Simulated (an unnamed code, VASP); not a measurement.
# How long does r²SCAN take for LuRh2Sn?

The system is a crystal of composition LuRh2Sn. A relaxation of cell and atoms at the r²SCAN level (4 atoms, 12×12×12 k mesh) needed 4.3 min in the unnamed code, on 1 thread of an AMD EPYC 9R14 (Zen 4).

Starting cell: 4 atoms, space group Fm-3m, edges of 4.657 Å, angles of 60°, 17.85 Å³ per atom. Relaxation of cell and atoms, run with the unnamed code. Further output: populations. Settings: plane waves to 500 eV with PAW; a 12×12×12 k mesh; spin-polarised. r²SCAN took 4.3 min on 1 thread of an AMD EPYC 9R14 (Zen 4). Result: relaxed volume 17.41 Å³/atom, no gap, net moment 0.75 μB.

The cell is the same as at the start above. Single point with fields on a grid, computed with VASP 6.6.1. Settings: plane waves to 600 eV with PAW (Lu, Rh_pv, Sn_d); a 4×4×4 k mesh; no spin polarisation; PBE. Result: no gap, pressure −0.1 GPa.

The r²SCAN run was launched with `dft run input.yaml --threads 1 --pin off --max-ram 2560MiB --backend cpu --events-out ev --progress --plain --runs-dir out`.

Times are wall-clock times, each measured once on a shared host, where other jobs can slow it. The unnamed code was a development build of December 2026, and later builds may differ in speed. With spin, its times can include a search for a lower state. Some runs may not have reached the lowest state. Results belong to these settings; their convergence is not shown here.
